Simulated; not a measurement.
# How long does CCSD(T) take for CH8OSSi3?

CH8OSSi3 (SMILES O=C[SiH](S)[SiH2][SiH3]) has 14 atoms, and is taken here as neutral and with spin multiplicity 1. A run at the CCSD(T)/def2-SVP level (140 basis functions) finished in 9.3 s, on 2 threads of an Intel Xeon 6975P-C (Granite Rapids). Every run below took under a minute.

Neighbour distances include: Si–S 2.15 Å, Si–Si 2.34 to 2.35 Å, Si–C 1.94 Å, C–O 1.21 Å. Single points, computed with an electronic-structure code. Each run used 2 threads of an Intel Xeon 6975P-C (Granite Rapids).

| Method | Basis | Energy (hartree) | Correlation energy (hartree) | Wall time | Notes |
| --- | --- | --- | --- | --- | --- |
| MP2 | def2-TZVPP (342 functions) | −1382.74742 | −0.93393 | 10 s | 22 frozen orbitals |
| CCSD(T) | def2-SVP (140 functions) | −1382.07660 | −0.84660 | 9.3 s | 22 frozen orbitals |

No cost ratio is given, since the runs differ in settings.

Another geometry was used too. Neighbour distances include: Si–S 2.17 Å, Si–Si 2.32 to 2.33 Å, Si–C 1.92 Å, C–O 1.21 Å. Single point, run with an electronic-structure code. Settings: def2-SVP (140 functions); no search from other starts. r²SCAN-D4 took 1.6 s on 2 threads of an Intel Xeon 6975P-C (Granite Rapids). Result: energy −1384.15062 hartree, HOMO–LUMO gap 3.25 eV.

The CCSD(T)/def2-SVP run was launched with `dft run input.yaml --threads 2 --pin off --max-ram 5220MiB --events-out events.jsonl --progress --plain --runs-dir runs`.

Times are wall-clock times, each measured once on a host shared with other jobs, which makes it rough. The times of the program are those of a development build of December 2026. Unless noted, its times include a search for a lower state from other starts. Results belong to these settings; their convergence is not shown here.
